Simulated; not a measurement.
# What BLYP and CCSD(T) cost for CH5ClFNOSi

CH5ClFNOSi (SMILES CO[Si](N)(F)Cl) has 11 atoms, and is taken here as neutral and with spin multiplicity 1. A run at the CCSD(T)/def2-TZVPP level (278 basis functions) needed 4.6 min, on 4 threads of an Arm Neoverse V2. Every run below took under five minutes.

Neighbour distances include: Si–Cl 2.04 Å, Si–F 1.59 Å, Si–O 1.61 Å, Si–N 1.68 Å. Single points, run with an electronic-structure code. Each run used 4 threads of an Arm Neoverse V2.

| Method | Basis | Energy (hartree) | Correlation energy (hartree) | HOMO–LUMO gap (eV) | Dipole (D) | Wall time | Notes |
| --- | --- | --- | --- | --- | --- | --- | --- |
| BLYP-D4 | def2-TZVPP (278 functions) | −1020.92978 | – | 6.35 | – | 2.2 s |  |
| revPBE-D4 | def2-TZVPP (278 functions) | −1020.75897 | – | 6.51 | – | 2.0 s |  |
| B97M-V | def2-TZVPP (278 functions) | −1020.71964 | – | 7.19 | – | 10 s |  |
| r²SCAN-D4 | def2-TZVPP (278 functions) | −1020.79577 | – | 7.51 | 1.63 | 4.9 s | also forces |
| HSE06-D4 | def2-TZVPP (278 functions) | −1020.39799 | – | 8.14 | – | 4.0 s |  |
| LC-ωPBE | def2-TZVPP (278 functions) | −1020.60924 | – | 14.00 | – | 2.6 s |  |
| PBE0-D4 | def2-TZVPP (278 functions) | −1020.42522 | – | 8.92 | – | 3.4 s |  |
| PBE-QIDH | def2-TZVPP (278 functions) | −1020.22221 | – | – | – | 6.0 s | 14 frozen orbitals |
| MP2 | def2-QZVPP (518 functions) | −1019.63305 | −1.27137 | – | – | 24 s | 14 frozen orbitals |
| RPA@PBE | def2-TZVPP (278 functions) | −1020.10163 | −1.84726 | – | – | 6.0 s | 14 frozen orbitals |
| CCSD(T) | def2-TZVPP (278 functions) | −1019.58036 | −1.25445 | – | – | 4.6 min | 14 frozen orbitals |

On like hardware and at like settings, PBE-QIDH/def2-TZVPP took about 2.7 times as long as BLYP-D4/def2-TZVPP, RPA@PBE/def2-TZVPP about 2.7 times and CCSD(T)/def2-TZVPP about 120 times. No ratio to BLYP-D4/def2-TZVPP is drawn for r²SCAN-D4/def2-TZVPP or MP2/def2-QZVPP, since the runs differ in settings.

The CCSD(T)/def2-TZVPP run was launched with `dft run in.yaml --threads 4 --pin off --events-out ev --progress --plain --max-ram 10444MiB`.

Each time is the wall time of a single run on a shared host, where other jobs can slow it. The program was a development build of December 2026, and later builds may differ in speed. Unless noted, its times include a search for a lower state from other starts. Results belong to these settings; their convergence is not shown here.
